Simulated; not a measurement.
# Ga64As63P: results and run times by method

The system is a supercell of composition Ga64As63P with a charge of +1 per cell. A run at the r²SCAN level (128 atoms, 2×2×2 shifted k mesh) needed 95 s, on one NVIDIA H100 GPU and 4 threads of an AMD EPYC 7R13 (Zen 3).

Cell: 128 atoms, edges of 16.023 Å, angles of 60°, 22.72 Å³ per atom. Single points with forces, run with an electronic-structure code. Settings: spin-polarised; total moment held. Each one ran with one NVIDIA H100 GPU and 4 threads of an AMD EPYC 7R13 (Zen 3).

| Method | Basis | k mesh | Gap (eV) | Largest force (eV/Å) | Net moment (μB) | Wall time | Notes |
| --- | --- | --- | --- | --- | --- | --- | --- |
| PBE | PAW (an earlier set), 420 eV | 1×1×1 | 0.02 | 0.030 | 1.00 | 15 s | started from an earlier run |
| r²SCAN | PAW (an earlier set), 500 eV | 2×2×2 shifted | none | 0.062 | 1.00 | 95 s |  |

No ratio is drawn from the two times, since the runs differ in settings.

Times are wall-clock times, each measured once on a host shared with other jobs, which makes it rough. Other jobs may have used the GPU too. The program was a development build of December 2026, and later builds may differ in speed. With spin, its times can include a search for a lower state. Gaps lie between the cell's highest filled and lowest empty level on the k mesh. Results belong to these settings; their convergence is not shown here.
